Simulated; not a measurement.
# What HF and r²SCAN cost for C2H5Al2

C2H5Al2 (SMILES [AlH2].[CH][C][AlH2]) has 9 atoms, and is taken here as neutral and with spin multiplicity 2. A run at the r²SCAN-D4/def2-SVP level (89 basis functions) took 2.7 s, on 2 threads of an Arm Neoverse V2. Every run below took under ten seconds.

Neighbour distances: Al–C 1.95 Å, C–C 1.21 Å, Al–H 1.55 to 1.59 Å, C–H 1.08 Å. No bond of normal length joins C2H3Al and AlH2, which come within 2.24 Å. Single points, computed with an electronic-structure code. Settings: unrestricted. Hardware for each run: 2 threads of an Arm Neoverse V2.
- r²SCAN-D4 (def2-SVP, 89 functions; no search from other starts): 2.7 s; energy −563.58688 hartree
- HF (STO-3G, 33 functions): 0.38 s; energy −555.54684 hartree

No cost ratio is given, since the runs differ in settings. ⟨S²⟩ of the unrestricted determinant reaches 0.96, against 0.75 for a pure spin state.

The r²SCAN-D4/def2-SVP run was launched with `dft run input.yaml --threads 2 --pin off --max-ram 4350MiB --events-out events.jsonl --progress --plain --runs-dir runs`.

Each time is the wall time of a single run on a shared host, where other jobs can slow it. The times of the program are those of a development build of December 2026. Unless noted, its times include a search for a lower state from other starts. Results belong to these settings; their convergence is not shown here.
